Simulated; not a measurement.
# What r²SCAN and PBE0 cost for C2H6OSi

C2H6OSi (SMILES C[Si](C)=O) has 10 atoms, and is taken here as neutral and with spin multiplicity 3, which need not be its ground state. A run at the PBE0/def2-TZVPD level (211 basis functions) took 21 s, on 2 threads of an Arm Neoverse V2. Every run below took under a minute.

Neighbour distances: Si–O 1.54 Å, Si–C 1.86 Å, C–H 1.10 Å. Single point, run with an electronic-structure code. Settings: def2-TZVPD (211 functions); unrestricted. PBE0 took 21 s on 2 threads of an Arm Neoverse V2. Result: energy −444.18517 hartree.

Another geometry was used too. Neighbour distances: Si–O 1.51 Å, Si–C 1.89 to 1.90 Å, C–H 1.09 Å. Single point, computed with an electronic-structure code. Settings: def2-SVP (90 functions); unrestricted; no search from other starts. r²SCAN-D4 took 3.3 s on 2 threads of an Arm Neoverse V2. Result: energy −444.07672 hartree.

The PBE0/def2-TZVPD run was launched with `dft run input.yaml --threads 2 --pin off --max-ram 4350MiB --events-out events.jsonl --progress --plain --runs-dir runs`.

Times are wall-clock times, each measured once on a shared host, where other jobs can slow it. The times of the program are those of a development build of December 2026. Unless noted, its times include a search for a lower state from other starts. The results hold for the settings shown, and need not be converged.
